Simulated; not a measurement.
# GeH2SF4: results and run times by method

GeH2SF4 has 8 atoms, and is taken here as neutral and with spin multiplicity 1. A geometry optimisation at the PBE0-D4/def2-SVP level (116 basis functions) needed 37 s, on 2 threads of an Arm Neoverse V1. Every run below took under a minute.

Neighbour distances at the start: Ge–F 1.70 to 1.74 Å, S–H 1.35 to 1.36 Å. No bond of normal length joins GeF4 and H2S, which come within 2.18 Å. Geometry optimisation, computed with an electronic-structure code. Settings: def2-SVP (116 functions). PBE0-D4 took 37 s on 2 threads of an Arm Neoverse V1. Result: energy −2874.43099 hartree, dipole 3.08 D.

Neighbour distances at the start: Ge–F 1.71 to 1.73 Å, S–H 1.37 to 1.39 Å. No bond of normal length joins GeF4 and H2S, which come within 2.13 Å. Geometry optimisation, computed with an electronic-structure code. Settings: def2-SVP (116 functions). BLYP-D4 took 10 s on 4 threads of an Intel Xeon Platinum 8375C (Ice Lake). Result: energy −2875.23621 hartree, dipole 2.54 D.

The PBE0-D4 run was launched with `dft run input.yaml --threads 2 --pin off --max-ram 3072MiB --backend cpu --events-out ev --progress --plain --runs-dir out`.

Each time is the wall time of a single run on a shared host, where other jobs can slow it. The program was a development build of December 2026, and later builds may differ in speed. Unless noted, its times include a search for a lower state from other starts. Results belong to these settings; their convergence is not shown here.
